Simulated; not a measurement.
# The cost of calculations on MgIr2

The system is a crystal of composition MgIr2. A relaxation of cell and atoms at the r²SCAN level (12 atoms, 9×9×6 k mesh) took 2.3 min, on 4 threads of an Arm Neoverse V1.

Starting cell: 12 atoms, space group P6_3/mmc, edges of 5.202, 5.202 and 8.465 Å, angles of 90°, 90° and 120°, 16.53 Å³ per atom. Relaxations of cell and atoms, run with an electronic-structure code. Settings: no spin polarisation.

| Method | Basis | k mesh | Relaxed volume (Å³/atom) | Gap (eV) | Wall time | Hardware |
| --- | --- | --- | --- | --- | --- | --- |
| PBE-D3(BJ) | PAW, 420 eV | 12×12×6 | 16.07 | none | 12 min | 1 thread, Arm Neoverse N1 |
| r²SCAN | PAW, 500 eV | 9×9×6 | 16.16 | none | 2.3 min | 4 threads, Arm Neoverse V1 |

No cost ratio is given, since the runs differ in hardware and settings.

The r²SCAN run was launched with `dft run input.yaml --threads 4 --pin off --max-ram 8192MiB --backend cpu --events-out ev --progress --plain --runs-dir out`.

Times are wall-clock times, each measured once on a host shared with other jobs, which makes it rough. The times of the program are those of a development build of December 2026. Results belong to these settings; their convergence is not shown here.
